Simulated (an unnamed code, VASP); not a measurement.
# CePt: results and run times by method

The system is a crystal of composition CePt. A run at the r²SCAN level (2 atoms, 7×7×7 k mesh) took 2.7 min in VASP, with 1 MPI rank on an AMD EPYC 7R13 (Zen 3).

Cell: 2 atoms, space group Pm-3m, edges of 3.558 Å, angles of 90°, 22.53 Å³ per atom. Single point with fields on a grid, run with VASP 6.6.1. Settings: plane waves to 800 eV with PAW (Ce, Pt); a 7×7×7 k mesh; no spin polarisation. r²SCAN took 2.7 min with 1 MPI rank on an AMD EPYC 7R13 (Zen 3). Result: no gap, pressure 0.1 GPa.

The time of r²SCAN includes a first step with PBE, which took 35 s. A busy host probably lengthened the run of r²SCAN.

Another cell: 2 atoms, space group Pm-3m, edges of 3.652 Å, angles of 90°, 24.36 Å³ per atom. Single point with forces, stress and populations, computed with the unnamed code. Settings: plane waves to 420 eV with PAW; an 8×8×8 k mesh; no spin polarisation; PBE+U (U = 5 eV on Ce). Result: no gap, pressure −6.9 GPa.

Each step of the r²SCAN run was launched with `mpirun -np 1 vasp_std > vasp.out`.

Times are wall-clock times, each measured once on a host shared with other jobs, which makes it rough. The unnamed code was a development build of December 2026. The results hold for the settings shown, and need not be converged.
